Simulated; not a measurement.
# How long does r²SCAN take for Ge2SiH6?

Ge2SiH6 (SMILES [GeH][SiH2][GeH3]) has 9 atoms, and is taken here as neutral and with spin multiplicity 1. A run at the r²SCAN-D4/def2-SVP level (112 basis functions) needed 1.2 s, on 2 threads of an Intel Xeon 6975P-C (Granite Rapids). Every run below took under ten seconds.

Neighbour distances: Ge–Si 2.36 to 2.38 Å, Ge–H 1.51 to 1.62 Å, Si–H 1.47 Å. Single points, computed with an electronic-structure code. Hardware for each run: 2 threads of an Intel Xeon 6975P-C (Granite Rapids).
- r²SCAN-D4 (def2-SVP, 112 functions; no search from other starts): 1.2 s; energy −4446.40018 hartree, HOMO–LUMO gap 2.26 eV
- HF (STO-3G, 51 functions): 0.24 s; energy −4392.56180 hartree

No ratio is drawn from the two times, since the runs differ in settings.

The r²SCAN-D4/def2-SVP run was launched with `dft run input.yaml --threads 2 --pin off --max-ram 4350MiB --events-out events.jsonl --progress --plain --runs-dir runs`.

Times are wall-clock times, each measured once on a shared host, where other jobs can slow it. The program was a development build of December 2026, and later builds may differ in speed. Unless noted, its times include a search for a lower state from other starts. Results belong to these settings; their convergence is not shown here.
